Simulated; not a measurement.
# CH7LiOSi2 at 2 levels of theory: results, times and hardware

CH7LiOSi2 has 12 atoms, and is taken here as neutral and with spin multiplicity 1. A run at the r²SCAN-D4/def2-SVP level (108 basis functions) took 3.6 s, on 2 threads of an Intel Xeon at 2.7 GHz. Every run below took under ten seconds.

Neighbour distances include: Si–O 1.51 Å, Si–C 1.87 to 1.93 Å, Li–Si 2.56 Å, Li–O 2.02 Å. No bond of normal length joins CH5LiOSi2, H and H, which come within 0.81 Å. Single points, run with an electronic-structure code. Each run used 2 threads of an Intel Xeon at 2.7 GHz.
- r²SCAN-D4 (def2-SVP, 108 functions; no search from other starts): 3.6 s; energy −703.52271 hartree
- HF (STO-3G, 40 functions): 0.35 s; energy −693.73327 hartree

No cost ratio is given, since the runs differ in settings.

The r²SCAN-D4/def2-SVP run was launched with `dft run input.yaml --threads 2 --pin off --max-ram 4350MiB --events-out events.jsonl --progress --plain --runs-dir runs`.

Each time is the wall time of a single run on a host shared with other jobs, which makes it rough. The times of the program are those of a development build of December 2026. Unless noted, its times include a search for a lower state from other starts. The results hold for the settings shown, and need not be converged.
